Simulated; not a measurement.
# The cost of calculations on AgBS2

The system is a crystal of composition AgBS2. A run at the HSE06 level (4 atoms, 6×6×4 k mesh) finished in 2.7 min, on 4 threads of an Arm Neoverse N1. Every run below took under five minutes.

Cell: 4 atoms, space group P3m1, edges of 3.450, 3.450 and 6.794 Å, angles of 90°, 90° and 120°, 17.51 Å³ per atom. Single points with forces, stress and bands on a path, run with an electronic-structure code. Settings: no spin polarisation. Hardware for each run: 4 threads of an Arm Neoverse N1.

| Method | Basis | k mesh | Gap (eV) | Pressure (GPa) | Largest force (eV/Å) | Wall time | Notes |
| --- | --- | --- | --- | --- | --- | --- | --- |
| PBE | PAW, 420 eV | 12×12×4 | 0.39 | −3.4 | 0.190 | 7.0 s |  |
| r²SCAN | PAW, 500 eV | 12×12×4 | 0.68 | −4.8 | 0.001 | 17 s | also fields on a grid |
| HSE06 | PAW, 420 eV | 6×6×4 | 1.18 | −5.0 | 0.242 | 2.7 min | also fields on a grid |

No ratio to PBE is drawn for r²SCAN or HSE06, since the runs differ in settings.

The HSE06 run was launched with `dft run input.yaml --threads 4 --pin off --max-ram 3686MiB --backend cpu --events-out ev --progress --plain --runs-dir out`.

Each time is the wall time of a single run on a shared host, where other jobs can slow it. The times of the program are those of a development build of December 2026. Gaps are read on the k mesh, which can miss the band edges. Results belong to these settings; their convergence is not shown here.
